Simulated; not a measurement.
# C2H6BCl at 4 levels of theory: results, times and hardware

C2H6BCl (SMILES CCBCl) has 10 atoms, and is taken here as neutral and with spin multiplicity 1. A run at the CCSD(T)/def2-SVP level (90 basis functions) finished in 7.5 s, on 1 thread of an Arm Neoverse V1. Every run below took under a minute.

Neighbour distances include: B–Cl 1.76 Å, C–C 1.53 Å, B–C 1.56 Å, C–H 1.10 to 1.11 Å. Single points, computed with an electronic-structure code. Hardware for each run: 1 thread of an Arm Neoverse V1.

| Method | Basis | Energy (hartree) | Correlation energy (hartree) | HOMO–LUMO gap (eV) | Dipole (D) | Wall time | Notes |
| --- | --- | --- | --- | --- | --- | --- | --- |
| PBE0 | def2-TZVPD (211 functions) | −564.67209 | – | 7.16 | 1.43 | 11 s | also forces |
| MP2 | def2-TZVPP (219 functions) | −564.14762 | −0.64370 | – | – | 6.9 s | 8 frozen orbitals |
| CCSD(T) | def2-SVP (90 functions) | −563.81170 | −0.57511 | – | – | 7.5 s | 8 frozen orbitals |

No ratio to PBE0/def2-TZVPD is drawn for MP2/def2-TZVPP or CCSD(T)/def2-SVP, since the runs differ in settings.

Another geometry was used too. Neighbour distances include: B–Cl 1.69 Å, C–C 1.53 Å, B–C 1.58 Å, C–H 1.09 to 1.10 Å. Single point, run with an electronic-structure code. Settings: def2-SVP (90 functions); no search from other starts. r²SCAN-D4 took 2.7 s on 1 thread of an Arm Neoverse V1. Result: energy −564.58547 hartree.

The CCSD(T)/def2-SVP run was launched with `dft run input.yaml --threads 1 --pin off --max-ram 2610MiB --events-out events.jsonl --progress --plain --runs-dir runs`.

Times are wall-clock times, each measured once on a shared host, where other jobs can slow it. The times of the program are those of a development build of December 2026. Unless noted, its times include a search for a lower state from other starts. The results hold for the settings shown, and need not be converged.
